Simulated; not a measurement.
# C7H9O at 4 levels of theory: results, times and hardware

C7H9O (SMILES Cc1ccc(C)[o+]c1) has 17 atoms, and is taken here with a charge of +1 and with spin multiplicity 1. A run at the CCSD(T)/def2-SVP level (157 basis functions) took 47 s, on 4 threads of an Arm Neoverse V1. Every run below took under a minute.

Neighbour distances: C–O 1.33 Å, C–C 1.38 to 1.50 Å, C–H 1.09 to 1.10 Å. Single points, run with an electronic-structure code. Each one ran with 4 threads of an Arm Neoverse V1.
- PBE0 (def2-SVPD, 235 functions; also forces): 6.6 s; energy −346.48506 hartree, HOMO–LUMO gap 5.34 eV
- MP2 (def2-TZVPP, 374 functions; 8 frozen orbitals): 11 s; energy −346.41155 hartree, correlation energy −1.34044 hartree
- CCSD(T) (def2-SVP, 157 functions; 8 frozen orbitals): 47 s; energy −345.89043 hartree, correlation energy −1.20483 hartree

No ratio to PBE0/def2-SVPD is drawn for MP2/def2-TZVPP or CCSD(T)/def2-SVP, since the runs differ in settings.

Another geometry was used too. Neighbour distances: C–O 1.31 to 1.32 Å, C–C 1.38 to 1.48 Å, C–H 1.08 to 1.09 Å. Single point, run with an electronic-structure code. Settings: def2-SVP (157 functions); no search from other starts. r²SCAN-D4 took 2.1 s on 4 threads of an Arm Neoverse V1. Result: energy −346.67070 hartree.

The CCSD(T)/def2-SVP run was launched with `dft run input.yaml --threads 4 --pin off --max-ram 7830MiB --events-out events.jsonl --progress --plain --runs-dir runs`.

Times are wall-clock times, each measured once on a shared host, where other jobs can slow it. The times of the program are those of a development build of December 2026. Unless noted, its times include a search for a lower state from other starts. The results hold for the settings shown, and need not be converged.
